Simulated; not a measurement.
# La3YN4 at 4 levels of theory: results, times and hardware

The system is a crystal of composition La3YN4. A run at the HSE06 level (8 atoms, 4×4×4 k mesh) finished in 5.1 min, on 4 threads of an Arm Neoverse V2.

Cell: 8 atoms, space group Cm, edges of 6.979, 6.979 and 7.170 Å, angles of 121.1°, 121.1° and 34.3°, 20.68 Å³ per atom. Single points with forces, stress and bands on a path, computed with an electronic-structure code. Settings: no spin polarisation. Each run used 4 threads of an Arm Neoverse V2.

| Method | Basis | k mesh | Gap (eV) | Pressure (GPa) | Largest force (eV/Å) | Wall time | Notes |
| --- | --- | --- | --- | --- | --- | --- | --- |
| PBE | PAW, 420 eV | 6×6×4 | 1.55 | 0.5 | 0.038 | 15 s |  |
| r²SCAN | PAW, 500 eV | 6×6×4 | 1.90 | 0.0 | 0.003 | 24 s | also fields on a grid |
| HSE06 | PAW, 420 eV | 4×4×4 | 2.58 | −1.0 | 0.105 | 5.1 min | also fields on a grid |
| PBE0 | PAW, 420 eV | 4×4×4 | 3.26 | −0.9 | 0.101 | 4.9 min |  |

No ratio to PBE is drawn for r²SCAN, HSE06 or PBE0, since the runs differ in settings.

Starting cell: 8 atoms, space group Cm, edges of 7.090, 7.090 and 7.104 Å, angles of 120.3°, 120.3° and 33.5°, 20.93 Å³ per atom. Relaxation of cell and atoms, run with an electronic-structure code. Further output: fields on a grid. Settings: plane waves to 500 eV with PAW; a 6×6×4 k mesh; no spin polarisation. r²SCAN took 4.2 min on 4 threads of an Intel Xeon at 2.5 GHz (Skylake/Cascade Lake). Result: relaxed volume 20.68 Å³/atom, gap 1.90 eV.

The HSE06 run was launched with `dft run input.yaml --threads 4 --pin off --max-ram 6451MiB --backend cpu --events-out ev --progress --plain --runs-dir out`.

Each time is the wall time of a single run on a host shared with other jobs, which makes it rough. The program was a development build of December 2026, and later builds may differ in speed. Gaps are read on the k mesh, which can miss the band edges. The results hold for the settings shown, and need not be converged.
